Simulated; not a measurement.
# C4H8AlFO: results and run times by method

C4H8AlFO (SMILES CCC=C[O][AlH][F]) has 15 atoms, and is taken here as neutral and with spin multiplicity 1. A run at the CCSD(T)/def2-SVP level (142 basis functions) finished in 29 s, on 4 threads of an Arm Neoverse V1. Every run below took under a minute.

Neighbour distances include: Al–F 1.66 Å, Al–O 1.69 Å, C–O 1.35 Å, C–C 1.34 to 1.53 Å. Single points, computed with an electronic-structure code. Hardware for each run: 4 threads of an Arm Neoverse V1.
- PBE0 (def2-SVPD, 214 functions; also forces): 5.7 s; energy −574.04832 hartree, HOMO–LUMO gap 5.86 eV, dipole 1.94 D
- MP2 (def2-TZVPP, 340 functions; 11 frozen orbitals): 8.4 s; energy −573.83178 hartree, correlation energy −1.23129 hartree
- CCSD(T) (def2-SVP, 142 functions; 11 frozen orbitals): 29 s; energy −573.19057 hartree, correlation energy −1.06718 hartree

No ratio to PBE0/def2-SVPD is drawn for MP2/def2-TZVPP or CCSD(T)/def2-SVP, since the runs differ in settings.

Another geometry was used too. Neighbour distances include: Al–F 1.65 Å, Al–O 1.65 Å, C–O 1.35 Å, C–C 1.33 to 1.53 Å. Single point, run with an electronic-structure code. Settings: def2-SVP (142 functions); no search from other starts. r²SCAN-D4 took 2.0 s on 4 threads of an Arm Neoverse V1. Result: energy −574.29831 hartree.

The CCSD(T)/def2-SVP run was launched with `dft run input.yaml --threads 4 --pin off --max-ram 7830MiB --events-out events.jsonl --progress --plain --runs-dir runs`.

Each time is the wall time of a single run on a host shared with other jobs, which makes it rough. The program was a development build of December 2026, and later builds may differ in speed. Unless noted, its times include a search for a lower state from other starts. Results belong to these settings; their convergence is not shown here.
